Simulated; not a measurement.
# C6H9Ga at 4 levels of theory: results, times and hardware

C6H9Ga has 16 atoms, and is taken here with a charge of +1 and with spin multiplicity 2. A run at the CCSD(T)/def2-SVP level (161 basis functions) finished in 8.2 min, on 4 threads of an Arm Neoverse V1, building on an earlier run. Every run below took under ten minutes.

Neighbour distances: Ga–C 1.96 to 1.97 Å, C–C 1.34 Å, C–H 1.10 Å. Single points, computed with an electronic-structure code. Settings: unrestricted; no search from other starts. Hardware for each run: 4 threads of an Arm Neoverse V1.

| Method | Basis | Energy (hartree) | Correlation energy (hartree) | Wall time | Notes |
| --- | --- | --- | --- | --- | --- |
| PBE-D4 | def2-TZVP (288 functions) | −2157.97906 | – | 20 s | started from an earlier run |
| PBE0-D4 | def2-TZVP (288 functions) | −2158.02995 | – | 77 s |  |
| ωB97X-V | def2-TZVP (288 functions) | −2158.30623 | – | 75 s | started from an earlier run |
| CCSD(T) | def2-SVP (161 functions) | −2155.94905 | −1.05923 | 8.2 min | 15 frozen orbitals; started from an earlier run |

No ratio to PBE-D4/def2-TZVP is drawn for PBE0-D4/def2-TZVP, ωB97X-V/def2-TZVP or CCSD(T)/def2-SVP, because of different settings or a start from an earlier run. The T1 diagnostic reaches 0.057, so coupled cluster is less dependable here than usual.

The CCSD(T)/def2-SVP run was launched with `dft run in.yaml --threads 4 --pin off --events-out ev --progress --plain --max-ram 4787MiB`.

Each time is the wall time of a single run on a host shared with other jobs, which makes it rough. The times of the program are those of a development build of December 2026. Results belong to these settings; their convergence is not shown here.
